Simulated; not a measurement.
# How long does CCSD(T) take for C5H3NS2?

C5H3NS2 (SMILES N#Cc1sccc1S) has 11 atoms, and is taken here as neutral and with spin multiplicity 1. A run at the CCSD(T)/def2-SVP level (135 basis functions) finished in 48 s, on 2 threads of an Arm Neoverse V1. Every run below took under a minute.

Neighbour distances include: C–S 1.72 to 1.76 Å, C–N 1.16 Å, C–C 1.37 to 1.43 Å, S–H 1.35 Å. Single points, computed with an electronic-structure code. Each one ran with 2 threads of an Arm Neoverse V1.
- MP2 (def2-TZVPP, 312 functions; 16 frozen orbitals): 20 s; energy −1041.98866 hartree, correlation energy −1.31333 hartree
- CCSD(T) (def2-SVP, 135 functions; 16 frozen orbitals): 48 s; energy −1041.26868 hartree, correlation energy −1.15023 hartree

No cost ratio is given, since the runs differ in settings.

Another geometry was used too. Neighbour distances include: C–S 1.71 to 1.75 Å, C–N 1.15 Å, C–C 1.36 to 1.41 Å, S–H 1.33 Å. Single point, run with an electronic-structure code. Settings: def2-SVP (135 functions); no search from other starts. r²SCAN-D4 took 4.2 s on 2 threads of an Arm Neoverse V1. Result: energy −1042.81829 hartree, HOMO–LUMO gap 3.57 eV.

The CCSD(T)/def2-SVP run was launched with `dft run input.yaml --threads 2 --pin off --max-ram 5220MiB --events-out events.jsonl --progress --plain --runs-dir runs`.

Times are wall-clock times, each measured once on a shared host, where other jobs can slow it. The times of the program are those of a development build of December 2026. Unless noted, its times include a search for a lower state from other starts. Results belong to these settings; their convergence is not shown here.
